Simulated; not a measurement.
LaTa23O59: results and run times by method

The system is a supercell of composition LaTa23O59. A run at the HSE06 level (83 atoms, 1×1×1 k mesh) took 4.2 min, on 8 threads of an Arm Neoverse V1. Every run below took under five minutes.

Cell: 83 atoms, edges of 13.272, 13.272 and 10.709 Å, angles of 90°, 90° and 50.9°, 17.63 Å³ per atom. Single points with forces, run with an electronic-structure code. Settings: no spin polarisation. Each one ran with 8 threads of an Arm Neoverse V1.

Method  Basis                         k mesh         Gap (eV)  Largest force (eV/Å)  Wall time
PBEsol  PAW (an earlier set), 420 eV  1×1×1 shifted  3.11      0.230                 35 s
r²SCAN  PAW (an earlier set), 500 eV  1×1×1          3.50      0.315                 28 s
HSE06   PAW (an earlier set), 420 eV  1×1×1          4.53      0.536                 4.2 min

No ratio to PBEsol is drawn for r²SCAN or HSE06, since the runs differ in settings.

The HSE06 run was launched with:
    dft run input.yaml --threads 8 --pin off --max-ram 19783MiB --backend cpu --events-out ev --progress --plain --runs-dir out

Each time is the wall time of a single run on a shared host, where other jobs can slow it. The times of the program are those of a development build of December 2026. Gaps lie between the cell's highest filled and lowest empty level on the k mesh. Results belong to these settings; their convergence is not shown here.
